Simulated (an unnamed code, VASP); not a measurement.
# Al7Si9C9N7: results and run times by method

The system is a periodic cell of composition Al7Si9C9N7. A run at the HSE06 level (96 atoms, 1×1×1 k mesh) finished in 3.8 min in the unnamed code, on 7 threads of an Arm Neoverse V2.

Cell: 96 atoms, space group P1, edges of 9.324, 10.759 and 10.055 Å, angles of 90°, 10.51 Å³ per atom. Single point with forces, populations and analysis of states, computed with the unnamed code. Settings: plane waves to 420 eV with PAW; a 1×1×1 k mesh; no spin polarisation. HSE06 took 3.8 min on 7 threads of an Arm Neoverse V2. Result: gap 3.30 eV, largest force 0.286 eV/Å.

The cell is the same as above. Single point with forces and stress, computed with VASP 6.6.1. Settings: plane waves to 520 eV with PAW (Al, C, N, Si); a 1×1×1 shifted k mesh; no spin polarisation; symmetry off. PBEsol result: gap 2.27 eV, pressure 0.2 GPa, largest force 0.042 eV/Å.

The HSE06 run was launched with `dft run in.yaml --threads 7 --pin off --max-ram 13300MiB --runs-dir r --events-out ev --progress --plain`.

Times are wall-clock times, each measured once on a host shared with other jobs, which makes it rough. The times of the unnamed code are those of a development build of December 2026. Gaps are read on the k mesh, which can miss the band edges. Results belong to these settings; their convergence is not shown here.
